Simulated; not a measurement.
# How long does r²SCAN take for AlSnSiH4F?

AlSnSiH4F has 8 atoms, and is taken here as neutral and with spin multiplicity 1. A run at the r²SCAN-D4/def2-SVP level (96 basis functions) finished in 1.9 s, on 1 thread of an Intel Xeon 6975P-C (Granite Rapids).

Neighbour distances include: Sn–Si 2.54 Å, Al–Sn 2.97 Å, Al–Si 2.47 Å, Al–F 1.67 Å. No bond of normal length joins AlSnSiHF, H, H and H, which come within 0.82 Å. Single points, run with an electronic-structure code. Hardware for each run: 1 thread of an Intel Xeon 6975P-C (Granite Rapids).

| Method | Basis | Energy (hartree) | HOMO–LUMO gap (eV) | Wall time | Notes |
| --- | --- | --- | --- | --- | --- |
| r²SCAN-D4 | def2-SVP (96 functions) | −848.16410 | 1.12 | 1.9 s | no search from other starts; core potential |
| HF | STO-3G (54 functions) | −6588.07963 | – | 0.82 s |  |

No ratio is drawn from the two times, since the runs differ in settings.

The r²SCAN-D4/def2-SVP run was launched with `dft run input.yaml --threads 1 --pin off --max-ram 2610MiB --events-out events.jsonl --progress --plain --runs-dir runs`.

Each time is the wall time of a single run on a host shared with other jobs, which makes it rough. The program was a development build of December 2026, and later builds may differ in speed. Unless noted, its times include a search for a lower state from other starts. The results hold for the settings shown, and need not be converged.
